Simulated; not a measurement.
# How long does PBE0 take for CH5NOSn?

CH5NOSn (SMILES [NH2][SnH]1[CH2][O]1) has 9 atoms, and is taken here as neutral and with spin multiplicity 1. A geometry optimisation at the PBE0-D4/def2-SVP level (93 basis functions) finished in 98 s, on 2 threads of an Arm Neoverse V2. Every run below took under five minutes.

Neighbour distances at the start include: Sn–O 2.00 Å, Sn–N 2.02 Å, Sn–C 2.11 Å, C–O 1.25 Å. Geometry optimisations, computed with an electronic-structure code. Settings: def2-SVP (93 functions); core potential.
- PBE-D4: 18 s on 4 threads of an Arm Neoverse V1; energy −385.02073 hartree, dipole 2.22 D
- PBE0-D4: 98 s on 2 threads of an Arm Neoverse V2; energy −385.04481 hartree, dipole 3.14 D

No ratio is drawn from the two times, since the runs differ in hardware and settings.

The PBE0-D4 run was launched with `dft run input.yaml --threads 2 --pin off --max-ram 3072MiB --backend cpu --events-out ev --progress --plain --runs-dir out`.

Each time is the wall time of a single run on a host shared with other jobs, which makes it rough. The program was a development build of December 2026, and later builds may differ in speed. Unless noted, its times include a search for a lower state from other starts. The results hold for the settings shown, and need not be converged.
